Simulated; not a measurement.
# Timings for C3H8Ge: HF and r²SCAN

C3H8Ge has 12 atoms, and is taken here with a charge of +1 and with spin multiplicity 2. A run at the r²SCAN-D4/def2-SVP level (114 basis functions) finished in 4.8 s, on 2 threads of an Arm Neoverse V1.

Neighbour distances: Ge–C 2.14 to 2.28 Å, C–C 1.43 to 1.49 Å, C–H 1.09 Å. No bond of normal length joins C3H6Ge, H and H, which come within 0.83 Å. Single points, computed with an electronic-structure code. Settings: unrestricted. Each run used 2 threads of an Arm Neoverse V1.
- r²SCAN-D4 (def2-SVP, 114 functions; no search from other starts): 4.8 s; energy −2195.33737 hartree
- HF (STO-3G, 41 functions): 0.67 s; energy −2168.30394 hartree

No cost ratio is given, since the runs differ in settings.

The r²SCAN-D4/def2-SVP run was launched with `dft run input.yaml --threads 2 --pin off --max-ram 4350MiB --events-out events.jsonl --progress --plain --runs-dir runs`.

Times are wall-clock times, each measured once on a host shared with other jobs, which makes it rough. The times of the program are those of a development build of December 2026. Unless noted, its times include a search for a lower state from other starts. Results belong to these settings; their convergence is not shown here.
